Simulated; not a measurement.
# GeH5Br at 12 levels of theory: results, times and hardware

GeH5Br has 7 atoms, and is taken here as neutral and with spin multiplicity 1. A run at the CCSD(T)/def2-TZVPP level (166 basis functions) finished in 40 s, on 4 threads of an Arm Neoverse V1.

Neighbour distances: Ge–Br 2.81 Å, Ge–H 1.52 to 1.84 Å. No bond of normal length joins GeH4Br and H, which come within 0.87 Å. The geometry comes from a search for a transition state. Single points, run with an electronic-structure code. Each run used 4 threads of an Arm Neoverse V1.

| Method | Basis | Energy (hartree) | Correlation energy (hartree) | HOMO–LUMO gap (eV) | Wall time | Notes |
| --- | --- | --- | --- | --- | --- | --- |
| LDA | def2-TZVPP (166 functions) | −4647.31577 | – | – | 0.80 s |  |
| PBE-D4 | def2-TZVPP (166 functions) | −4653.37832 | – | – | 1.3 s |  |
| B97M-V | def2-TZVPP (166 functions) | −4653.23569 | – | – | 6.5 s |  |
| r²SCAN-D4 | def2-TZVPP (166 functions) | −4654.06095 | – | – | 2.9 s |  |
| HF | STO-3G (41 functions) | −4599.15007 | – | – | 0.15 s |  |
| B3LYP-D4 | def2-TZVPP (166 functions) | −4654.17627 | – | – | 2.3 s |  |
| PBE0-D4 | def2-TZVPP (166 functions) | −4653.52383 | – | 5.22 | 2.1 s |  |
| ωB97M-V | def2-TZVPP (166 functions) | −4653.79818 | – | – | 6.5 s |  |
| PBE-QIDH | def2-TZVPP (166 functions) | −4652.88220 | – | – | 3.3 s | 18 frozen orbitals |
| MP2 | def2-QZVPP (328 functions) | −4651.86006 | −1.16658 | – | 12 s | 18 frozen orbitals |
| RPA@PBE | def2-TZVPP (166 functions) | −4651.48990 | −0.94216 | – | 2.5 s | 18 frozen orbitals |
| CCSD(T) | def2-TZVPP (166 functions) | −4651.22786 | −0.62714 | – | 40 s | 18 frozen orbitals |

At the same numerical settings on the same kind of machine, PBE-QIDH/def2-TZVPP took about 2.5 times as long as PBE-D4/def2-TZVPP, RPA@PBE/def2-TZVPP about 1.9 times and CCSD(T)/def2-TZVPP about 30 times. No ratio to PBE-D4/def2-TZVPP is drawn for MP2/def2-QZVPP, since the runs differ in settings.

The CCSD(T)/def2-TZVPP run was launched with `dft run in.yaml --threads 4 --pin off --events-out ev --progress --plain --max-ram 9574MiB`.

Times are wall-clock times, each measured once on a shared host, where other jobs can slow it. The times of the program are those of a development build of December 2026. Unless noted, its times include a search for a lower state from other starts. The results hold for the settings shown, and need not be converged.
